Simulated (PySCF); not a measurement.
# What PBE and PBE0 cost for C4H6F4O

C4H6F4O (SMILES FCC(F)COC(F)F) has 15 atoms, and is taken here as neutral and with spin multiplicity 1. An NMR calculation at the PBE0/pcSseg-1 level (183 basis functions) took 21 s in PySCF, on 1 thread of an Arm Neoverse V2. Every run below took under a minute.

Neighbour distances: C–F 1.34 to 1.37 Å, C–O 1.35 to 1.42 Å, C–C 1.53 to 1.54 Å, C–H 1.09 to 1.11 Å. NMR calculations with field gradients, computed with PySCF 2.14.0 (with in-house routines). Settings: density fitting. Each run used 1 thread of an Arm Neoverse V2.
- PBE (STO-3G, 51 functions): 11 s; mean C shielding 161.6 ppm, mean H shielding 30.31 ppm, HOMO–LUMO gap 8.19 eV
- PBE0 (pcSseg-1, 183 functions; continuum solvent, water): 21 s; mean C shielding 91.7 ppm, mean H shielding 26.50 ppm, HOMO–LUMO gap 10.53 eV

No cost ratio is given, since the runs differ in settings.

Times are wall-clock times, each measured once on a shared host, where other jobs can slow it. The results hold for the settings shown, and need not be converged.
